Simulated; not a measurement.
# V3Bi: results and run times by method

The system is a crystal of composition V3Bi. A relaxation of cell and atoms at the r²SCAN level (4 atoms, 12×12×12 k mesh) finished in 57 s, on 1 thread of a virtual AMD Turin (Zen 5).

Starting cell: 4 atoms, space group Pm-3m, edges of 3.976 Å, angles of 90°, 15.71 Å³ per atom. Relaxations of cell and atoms, computed with an electronic-structure code. Settings: no spin polarisation.

| Method | Basis | k mesh | Relaxed volume (Å³/atom) | Gap (eV) | Wall time | Hardware | Notes |
| --- | --- | --- | --- | --- | --- | --- | --- |
| PBE | PAW, 420 eV | 10×10×10 | 16.06 | none | 37 s | 1 thread, Arm Neoverse V1 | also fields on a grid |
| r²SCAN | PAW, 500 eV | 12×12×12 | 15.79 | none | 57 s | 1 thread, virtual AMD Turin (Zen 5) |  |

No ratio is drawn from the two times, since the runs differ in hardware and settings.

The r²SCAN run was launched with `dft run input.yaml --threads 1 --pin off --max-ram 3072MiB --backend cpu --events-out ev --progress --plain --runs-dir out`.

Times are wall-clock times, each measured once on a host shared with other jobs, which makes it rough. The program was a development build of December 2026, and later builds may differ in speed. The results hold for the settings shown, and need not be converged.
